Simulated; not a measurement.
# AlGeNH5OF: results and run times by method

AlGeNH5OF has 10 atoms, and is taken here as neutral and with spin multiplicity 1. A run at the r²SCAN-D4/def2-SVP level (117 basis functions) finished in 2.3 s, on 2 threads of an Arm Neoverse V1. Every run below took under ten seconds.

Neighbour distances include: Ge–F 1.84 Å, Ge–O 1.84 Å, Al–O 1.89 Å, Al–N 1.79 Å. Single points, run with an electronic-structure code. Hardware for each run: 2 threads of an Arm Neoverse V1.

| Method | Basis | Energy (hartree) | Wall time | Notes |
| --- | --- | --- | --- | --- |
| r²SCAN-D4 | def2-SVP (117 functions) | −2551.69286 | 2.3 s | no search from other starts |
| HF | STO-3G (47 functions) | −2519.32682 | 0.28 s |  |

No cost ratio is given, since the runs differ in settings.

The r²SCAN-D4/def2-SVP run was launched with `dft run input.yaml --threads 2 --pin off --max-ram 4350MiB --events-out events.jsonl --progress --plain --runs-dir runs`.

Each time is the wall time of a single run on a shared host, where other jobs can slow it. The program was a development build of December 2026, and later builds may differ in speed. Unless noted, its times include a search for a lower state from other starts. Results belong to these settings; their convergence is not shown here.
